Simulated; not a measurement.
What HF and r²SCAN cost for C2H3FLi

C2H3FLi has 7 atoms, and is taken here as neutral and with spin multiplicity 2. A run at the r²SCAN-D4/def2-SVP level (66 basis functions) took 7.2 s, on 1 thread of an AMD EPYC (Zen 3). Every run below took under ten seconds.

Neighbour distances include: C–F 1.44 Å, C–C 1.47 Å, Li–F 2.00 Å, Li–C 1.89 to 2.40 Å. Single points, run with an electronic-structure code. Settings: unrestricted. Each run used 1 thread of an AMD EPYC (Zen 3).

Method     Basis                    Energy (hartree)  Wall time  Notes
r²SCAN-D4  def2-SVP (66 functions)  −185.06697        7.2 s      no search from other starts
HF         STO-3G (23 functions)    −181.87184        0.55 s

No ratio is drawn from the two times, since the runs differ in settings.

The r²SCAN-D4/def2-SVP run was launched with:
    dft run input.yaml --threads 1 --pin off --max-ram 2610MiB --events-out events.jsonl --progress --plain --runs-dir runs

Each time is the wall time of a single run on a host shared with other jobs, which makes it rough. The program was a development build of December 2026, and later builds may differ in speed. Unless noted, its times include a search for a lower state from other starts. Results belong to these settings; their convergence is not shown here.
